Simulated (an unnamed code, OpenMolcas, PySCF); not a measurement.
# Timings for C5H9NO: CCSD(T) and more

C5H9NO (SMILES CN1CCCC1=O) has 16 atoms, and is taken here as neutral and with spin multiplicity 1. A run at the CCSD(T)/def2-TZVPP level (343 basis functions) took 26 s in the unnamed code, on one NVIDIA H100 GPU and 2 threads of an AMD EPYC 7R13 (Zen 3).

Neighbour distances: C–O 1.21 Å, C–N 1.36 to 1.44 Å, C–C 1.52 to 1.53 Å, C–H 1.09 to 1.10 Å. Single points, run with the unnamed code. Each run used one NVIDIA H100 GPU and 2 threads of an AMD EPYC 7R13 (Zen 3).

| Method | Basis | Energy (hartree) | Correlation energy (hartree) | HOMO–LUMO gap (eV) | Dipole (D) | Wall time | Notes |
| --- | --- | --- | --- | --- | --- | --- | --- |
| BLYP-D4 | def2-TZVPP (343 functions) | −325.96753 | – | 5.30 | – | 4.9 s |  |
| revPBE-D4 | def2-TZVPP (343 functions) | −326.01714 | – | 5.31 | – | 4.6 s |  |
| B97M-V | def2-TZVPP (343 functions) | −326.04674 | – | 6.04 | – | 9.0 s |  |
| r²SCAN-D4 | def2-TZVPP (343 functions) | −325.88980 | – | 5.86 | 3.91 | 6.5 s | also forces |
| HSE06-D4 | def2-TZVPP (343 functions) | −325.68642 | – | 7.00 | – | 7.5 s |  |
| LC-ωPBE | def2-TZVPP (343 functions) | −325.87075 | – | 12.55 | – | 7.0 s |  |
| PBE0-D4 | def2-TZVPP (343 functions) | −325.70513 | – | 7.79 | – | 6.0 s |  |
| PBE-QIDH | def2-TZVPP (343 functions) | −325.64631 | – | – | – | 7.0 s | 7 frozen orbitals |
| MP2 | def2-QZVPP (669 functions) | −325.40580 | −1.35418 | – | – | 11 s | 7 frozen orbitals |
| RPA@PBE | def2-TZVPP (343 functions) | −325.99934 | −2.03735 | – | – | 6.0 s | 7 frozen orbitals |
| CCSD(T) | def2-TZVPP (343 functions) | −325.40425 | −1.36728 | – | – | 26 s | 7 frozen orbitals |

No ratio to BLYP-D4/def2-TZVPP is drawn for the higher levels, because of different settings or a GPU on a shared host.

Neighbour distances: C–O 1.21 Å, C–N 1.36 to 1.44 Å, C–C 1.52 to 1.53 Å, C–H 1.09 to 1.10 Å. Single points, run with PySCF 2.14.0. Settings: 6-31G* (116 functions).

| Method | Energy (hartree) | HOMO–LUMO gap (eV) | Dipole (D) | Hardware | Notes |
| --- | --- | --- | --- | --- | --- |
| PBE | −325.52861 | 5.35 | 3.56 | 1 thread, Arm Neoverse V2 |  |
| r²SCAN | −325.74792 | 5.92 | 3.71 | 1 thread, Arm Neoverse V2 |  |
| B3LYP | −325.93785 | 7.44 | 3.70 | 1 thread, Arm Neoverse V2 |  |
| B2PLYP | −325.57363 | – | – | 1 thread, Intel Xeon at 2.7 GHz | 7 frozen orbitals |

The geometry is the same as just above. Single points, run with OpenMolcas 26.06. Settings: 6-31G* (116 functions). Each run used 1 thread of an Intel Xeon 6975P-C (Granite Rapids).

| Method | Energy (hartree) | Correlation energy (hartree) | HOMO–LUMO gap (eV) | Dipole (D) | Notes |
| --- | --- | --- | --- | --- | --- |
| PBE | −325.52861 | – | 5.35 | 3.56 | also forces |
| r²SCAN | −325.74791 | – | 5.92 | 3.71 | also forces |
| HF | −323.91030 | – | 15.45 | 4.13 | also forces |
| PBE0 | −325.56594 | – | 7.94 | 3.75 | also forces |
| B2PLYP | −325.57363 | – | – | – | 7 frozen orbitals |
| MP2 | −324.87946 | −0.96916 | – | – | 7 frozen orbitals |

The CCSD(T)/def2-TZVPP run was launched with `dft run in.yaml --threads 2 --pin off --events-out ev --progress --plain --max-ram 22528MiB --backend cuda --devices 0, --max-vram 18GiB`.

Each time is the wall time of a single run on a shared host, where other jobs can slow it. Other jobs may have used the GPU too. The times of the unnamed code are those of a development build of December 2026. Unless noted, its times include a search for a lower state from other starts. Results belong to these settings; their convergence is not shown here.
